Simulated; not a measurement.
# MoSe2: results and run times by method

The system is a crystal of composition MoSe2. A run at the HSE06 level (3 atoms, 9×9×1 k mesh) finished in 26 s, on one NVIDIA GB300 GPU and 8 threads of an Arm Neoverse V2.

Cell: 3 atoms, space group P-6m2, edges of 3.267, 3.267 and 18.000 Å, angles of 90°, 90° and 120°, 55.48 Å³ per atom. Single points with forces, bands on a path and populations, run with an electronic-structure code. Settings: a 9×9×1 k mesh; no spin polarisation. Hardware for each run: one NVIDIA GB300 GPU and 8 threads of an Arm Neoverse V2.

| Method | Basis | Gap (eV) | Largest force (eV/Å) | Wall time | Notes |
| --- | --- | --- | --- | --- | --- |
| PBEsol | PAW, 420 eV | 1.58 | 0.000 | 2.3 s | also stress |
| r²SCAN | PAW, 500 eV | 1.68 | 0.139 | 2.7 s |  |
| HSE06 | PAW, 420 eV | 2.05 | 0.153 | 26 s |  |

No ratio to PBEsol is drawn for r²SCAN or HSE06, since the runs differ in settings. From PBEsol to HSE06 the gap goes from 1.58 to 2.05 eV.

Starting cell: 3 atoms, space group P-6m2, edges of 3.357, 3.357 and 16.517 Å, angles of 90°, 90° and 120°, 53.72 Å³ per atom. Relaxation of cell and atoms, computed with an electronic-structure code. Settings: plane waves to 500 eV with PAW; a 6×6×2 k mesh; no spin polarisation. r²SCAN took 74 s on 1 thread of an Arm Neoverse V2. Result: relaxed volume 52.43 Å³/atom, gap 1.51 eV.

The r²SCAN (relaxation) run was launched with `dft run input.yaml --threads 1 --pin off --max-ram 2560MiB --backend cpu --events-out ev --progress --plain --runs-dir out`.

Times are wall-clock times, each measured once on a shared host, where other jobs can slow it. Other jobs may have used the GPU too. The times of the program are those of a development build of December 2026. Gaps are read on the k mesh, which can miss the band edges. Results belong to these settings; their convergence is not shown here.
